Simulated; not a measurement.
# LiRhAl2 at 2 levels of theory: results, times and hardware

The system is a crystal of composition LiRhAl2. A relaxation of cell and atoms at the r²SCAN level (4 atoms, 14×14×14 k mesh) finished in 42 s, on 1 thread of an Arm Neoverse V1.

Starting cell: 4 atoms, space group Fm-3m, edges of 4.235 Å, angles of 60°, 13.43 Å³ per atom. Relaxations of cell and atoms, computed with an electronic-structure code. Settings: a 14×14×14 k mesh; no spin polarisation. Hardware for each run: 1 thread of an Arm Neoverse V1.
- PBE (plane waves to 420 eV with PAW): 20 s; relaxed volume 13.73 Å³/atom, no gap
- r²SCAN (plane waves to 500 eV with PAW): 42 s; relaxed volume 13.46 Å³/atom, no gap

No cost ratio is given, since the runs differ in settings.

The r²SCAN run was launched with `dft run input.yaml --threads 1 --pin off --max-ram 2560MiB --backend cpu --events-out ev --progress --plain --runs-dir out`.

Times are wall-clock times, each measured once on a shared host, where other jobs can slow it. The program was a development build of December 2026, and later builds may differ in speed. The results hold for the settings shown, and need not be converged.
